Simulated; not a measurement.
# How long does CCSD(T) take for SnNH7S?

SnNH7S has 10 atoms, and is taken here as neutral and with spin multiplicity 1. A run at the CCSD(T)/def2-TZVPP level (221 basis functions) finished in 1.7 min, on 4 threads of an Arm Neoverse V1. Every run below took under five minutes.

Neighbour distances: Sn–S 2.39 Å, Sn–H 1.70 to 1.71 Å, S–H 1.36 Å, N–H 1.01 Å. No bond of normal length joins SnH4S and NH3, which come within 2.11 Å. The geometry need not be a minimum. Single points, computed with an electronic-structure code. Settings: core potential. Hardware for each run: 4 threads of an Arm Neoverse V1.

| Method | Basis | Energy (hartree) | Correlation energy (hartree) | HOMO–LUMO gap (eV) | Wall time | Notes |
| --- | --- | --- | --- | --- | --- | --- |
| LDA | def2-TZVPP (221 functions) | −669.27245 | – | – | 0.95 s |  |
| PBE-D4 | def2-TZVPP (221 functions) | −671.24895 | – | – | 1.4 s |  |
| B97M-V | def2-TZVPP (221 functions) | −671.39506 | – | – | 7.5 s |  |
| r²SCAN-D4 | def2-TZVPP (221 functions) | −671.51819 | – | – | 3.3 s |  |
| B3LYP-D4 | def2-TZVPP (221 functions) | −671.61051 | – | – | 2.0 s |  |
| PBE0-D4 | def2-TZVPP (221 functions) | −671.30066 | – | 6.53 | 2.3 s |  |
| ωB97M-V | def2-TZVPP (221 functions) | −671.38295 | – | – | 7.0 s |  |
| B2PLYP | def2-TZVPP (221 functions) | −671.10887 | – | – | 4.2 s | 10 frozen orbitals |
| MP2 | def2-QZVPP (419 functions) | −670.47080 | −1.00430 | – | 14 s | 10 frozen orbitals |
| RPA@PBE | def2-TZVPP (221 functions) | −670.62529 | −1.22129 | – | 4.2 s | 10 frozen orbitals |
| CCSD(T) | def2-TZVPP (221 functions) | −670.27505 | −0.82481 | – | 1.7 min | 10 frozen orbitals |

At the same numerical settings on the same kind of machine, B2PLYP/def2-TZVPP took about 2.9 times as long as PBE-D4/def2-TZVPP, RPA@PBE/def2-TZVPP about 2.9 times and CCSD(T)/def2-TZVPP about 71 times. No ratio to PBE-D4/def2-TZVPP is drawn for MP2/def2-QZVPP, since the runs differ in settings.

The CCSD(T)/def2-TZVPP run was launched with `dft run in.yaml --threads 4 --pin off --events-out ev --progress --plain --max-ram 9574MiB`.

Times are wall-clock times, each measured once on a host shared with other jobs, which makes it rough. The program was a development build of December 2026, and later builds may differ in speed. Unless noted, its times include a search for a lower state from other starts. The results hold for the settings shown, and need not be converged.
